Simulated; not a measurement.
# CNaSi: results and run times by method

CNaSi has 3 atoms, and is taken here with a charge of −1 and with spin multiplicity 3, which need not be its ground state. A run at the CCSD(T)/def2-TZVPPD level (120 basis functions) finished in 21 s, on 2 threads of an Arm Neoverse V2. Every run below took under a minute.

Neighbour distances: Na–Si 3.32 Å, Si–C 1.67 Å, Na–C 2.46 Å. Single points, run with an electronic-structure code. Settings: unrestricted. Hardware for each run: 2 threads of an Arm Neoverse V2.

| Method | Basis | Energy (hartree) | Correlation energy (hartree) | Wall time | Notes |
| --- | --- | --- | --- | --- | --- |
| PBE0 | def2-TZVPD (115 functions) | −489.51499 | – | 14 s | also forces |
| CCSD(T) | def2-TZVPPD (120 functions) | −489.00781 | −0.44452 | 21 s | 7 frozen orbitals |

No ratio is drawn from the two times, since the runs differ in settings. The highest filled level lies above zero in at least one run, where the extra charge is then held only by the finite basis. ⟨S²⟩ of the unrestricted determinant reaches 2.83, against 2.00 for a pure spin state. The T1 diagnostic reaches 0.075, so coupled cluster is less dependable here than usual.

The CCSD(T)/def2-TZVPPD run was launched with `dft run input.yaml --threads 2 --pin off --max-ram 4350MiB --events-out events.jsonl --progress --plain --runs-dir runs`.

Each time is the wall time of a single run on a host shared with other jobs, which makes it rough. The times of the program are those of a development build of December 2026. Unless noted, its times include a search for a lower state from other starts. The results hold for the settings shown, and need not be converged.
